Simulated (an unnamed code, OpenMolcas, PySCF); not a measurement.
# CH6O2Si: results and run times by method

CH6O2Si (SMILES C[SiH](O)O) has 10 atoms, and is taken here as neutral and with spin multiplicity 1. A run at the CCSD(T)/cc-pVDZ level (90 basis functions) needed 29 s in the unnamed code, on 1 thread of an Arm Neoverse V2.

Neighbour distances include: Si–O 1.65 Å, Si–C 1.85 Å, Si–H 1.48 Å, O–H 0.96 Å. Single points, computed with the unnamed code. Settings: cc-pVDZ (90 functions). Each one ran with 1 thread of an Arm Neoverse V2.

| Method | Energy (hartree) | Correlation energy (hartree) | HOMO–LUMO gap (eV) | Wall time | Notes |
| --- | --- | --- | --- | --- | --- |
| BLYP | −481.67782 | – | 7.09 | 7.8 s |  |
| revPBE | −481.61822 | – | 7.28 | 7.8 s |  |
| r²SCAN | −481.62600 | – | 8.40 | 16 s |  |
| HF | −480.12626 | – | 16.57 | 3.3 s |  |
| B3LYP | −481.76989 | – | 9.14 | 9.3 s |  |
| HSE06 | −481.40227 | – | 9.01 | 9.6 s |  |
| PBE0 | −481.41796 | – | 9.80 | 9.6 s |  |
| B2PLYP | −481.44476 | – | – | 14 s | 8 frozen orbitals |
| MP2 | −480.74701 | −0.62074 | – | 3.9 s | 8 frozen orbitals |
| RPA@PBE | −481.07386 | −0.98348 | – | 14 s | 8 frozen orbitals |
| CCSD(T) | −480.79914 | −0.67287 | – | 29 s | 8 frozen orbitals |

With matching settings and hardware, PBE0 took about 1.2 times as long as BLYP, B2PLYP about 1.8 times and MP2 about 0.50 times. A ratio under one can come from fewer iterations or a quieter host. No ratio to BLYP is drawn for RPA@PBE or CCSD(T), since the runs differ in settings. MP2 gives 92 % of the correlation energy of CCSD(T).

The geometry is the same as above. Single points, computed with OpenMolcas 26.06. Settings: cc-pVDZ (90 functions). Each one ran with 1 thread of an Intel Xeon Platinum 8375C (Ice Lake).

| Method | Energy (hartree) | Correlation energy (hartree) | HOMO–LUMO gap (eV) | Dipole (D) | Notes |
| --- | --- | --- | --- | --- | --- |
| PBE | −481.37157 | – | 7.25 | 1.06 | also forces |
| r²SCAN | −481.62601 | – | 8.40 | 1.05 | also forces |
| HF | −480.12626 | – | 16.57 | 0.92 | also forces |
| PBE0 | −481.41796 | – | 9.79 | 1.00 | also forces |
| B2PLYP | −481.44476 | – | – | – | 8 frozen orbitals |
| MP2 | −480.74701 | −0.62074 | – | – | 8 frozen orbitals |
| CCSD(T) | −480.79914 | −0.67287 | – | – | 8 frozen orbitals |

MP2 gives 92 % of the correlation energy of CCSD(T).

Neighbour distances at the start include: Si–O 1.68 Å, Si–C 1.87 Å, Si–H 1.46 Å, O–H 1.01 Å. Geometry optimisations, computed with the unnamed code. Settings: 6-31G (52 functions). Hardware for each run: 1 thread of an Arm Neoverse V1.

| Method | Energy (hartree) | Dipole (D) | Wall time |
| --- | --- | --- | --- |
| r²SCAN | −481.49437 | 0.75 | 68 s |
| PBE0 | −481.28681 | 0.74 | 32 s |

No cost ratio is given, because of possibly different numbers of steps.

Neighbour distances include: Si–O 1.65 Å, Si–C 1.85 Å, Si–H 1.48 Å, O–H 0.96 Å. The geometry need not be a minimum. Single points, run with PySCF 2.14.0. Settings: cc-pVDZ (90 functions). Hardware for each run: 1 thread of an Intel Xeon at 2.7 GHz.

| Method | Energy (hartree) | Correlation energy (hartree) | HOMO–LUMO gap (eV) | Dipole (D) | Notes |
| --- | --- | --- | --- | --- | --- |
| PBE | −481.36207 | – | 7.13 | 1.10 |  |
| r²SCAN | −481.61505 | – | 8.21 | 1.09 |  |
| B3LYP | −481.75917 | – | 9.02 | 1.05 |  |
| B2PLYP | −481.43363 | – | – | – | 8 frozen orbitals |
| CCSD(T) | −480.78884 | −0.67578 | – | – | 8 frozen orbitals |

The CCSD(T)/cc-pVDZ (unnamed code) run was launched with `dft run molecule.yaml --threads 1 --pin off --max-ram 3480MiB --events-out events.jsonl --progress --plain --runs-dir runs`.

Each time is the wall time of a single run on a shared host, where other jobs can slow it. The times of the unnamed code are those of a development build of December 2026. Unless noted, its times include a search for a lower state from other starts. The results hold for the settings shown, and need not be converged.
